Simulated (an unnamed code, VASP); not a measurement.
The cost of calculations on Zn8Ga13Al3O32

The system is a periodic cell of composition Zn8Ga13Al3O32. A run at the HSE06 level (112 atoms, 1×1×1 k mesh) took 75 s in the unnamed code, on one NVIDIA H100 GPU and 4 threads of an AMD EPYC 7R13 (Zen 3).

Cell: 112 atoms, space group P1, edges of 11.729 Å, angles of 60°, 10.19 Å³ per atom. Single point with forces, populations and analysis of states, computed with the unnamed code. Settings: plane waves to 420 eV with PAW; a 1×1×1 k mesh; no spin polarisation. HSE06 took 75 s on one NVIDIA H100 GPU and 4 threads of an AMD EPYC 7R13 (Zen 3). Result: gap 4.68 eV, largest force 0.294 eV/Å.

The cell is the same as above. Single point with forces and stress, run with VASP 6.6.1. Settings: plane waves to 600 eV with PAW (Al, Ga_d, O, Zn); a 1×1×1 shifted k mesh; no spin polarisation; PBEsol with 4 MPI ranks on an Intel Xeon Platinum 8259CL (Cascade Lake). Result: gap 3.84 eV, pressure 0.5 GPa, largest force 0.062 eV/Å.

The HSE06 run was launched with:
    dft run in.yaml --threads 4 --pin off --max-ram 38950MiB --runs-dir r --events-out ev --progress --plain --backend cuda --devices 0, --max-vram 37GiB

Times are wall-clock times, each measured once on a shared host, where other jobs can slow it. Other jobs may have used the GPU too. The unnamed code was a development build of December 2026, and later builds may differ in speed. Gaps are read on the k mesh, which can miss the band edges. Results belong to these settings; their convergence is not shown here.
